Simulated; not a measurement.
# C6H3N3: results and run times by method

C6H3N3 (SMILES N#Cc1ccc(C#N)[nH]1) has 12 atoms, and is taken here as neutral and with spin multiplicity 1. A run at the CCSD(T)/def2-SVP level (141 basis functions) took 33 s, on 2 threads of an Intel Xeon Platinum 8488C (Sapphire Rapids). Every run below took under a minute.

Neighbour distances: C–N 1.16 to 1.37 Å, C–C 1.40 to 1.42 Å, N–H 1.01 Å, C–H 1.09 Å. Single points, computed with an electronic-structure code. Each one ran with 2 threads of an Intel Xeon Platinum 8488C (Sapphire Rapids).
- MP2 (def2-TZVPP, 321 functions; 9 frozen orbitals): 12 s; energy −393.90902 hartree, correlation energy −1.49697 hartree
- CCSD(T) (def2-SVP, 141 functions; 9 frozen orbitals): 33 s; energy −393.28322 hartree, correlation energy −1.31406 hartree

No ratio is drawn from the two times, since the runs differ in settings.

Another geometry was used too. Neighbour distances: C–N 1.15 to 1.36 Å, C–C 1.39 to 1.40 Å, N–H 1.01 Å, C–H 1.07 Å. Single point, run with an electronic-structure code. Settings: def2-SVP (141 functions); no search from other starts. r²SCAN-D4 took 1.9 s on 2 threads of an Intel Xeon Platinum 8488C (Sapphire Rapids). Result: energy −394.14363 hartree, HOMO–LUMO gap 4.04 eV.

The CCSD(T)/def2-SVP run was launched with `dft run input.yaml --threads 2 --pin off --max-ram 5220MiB --events-out events.jsonl --progress --plain --runs-dir runs`.

Times are wall-clock times, each measured once on a shared host, where other jobs can slow it. The times of the program are those of a development build of December 2026. Unless noted, its times include a search for a lower state from other starts. Results belong to these settings; their convergence is not shown here.
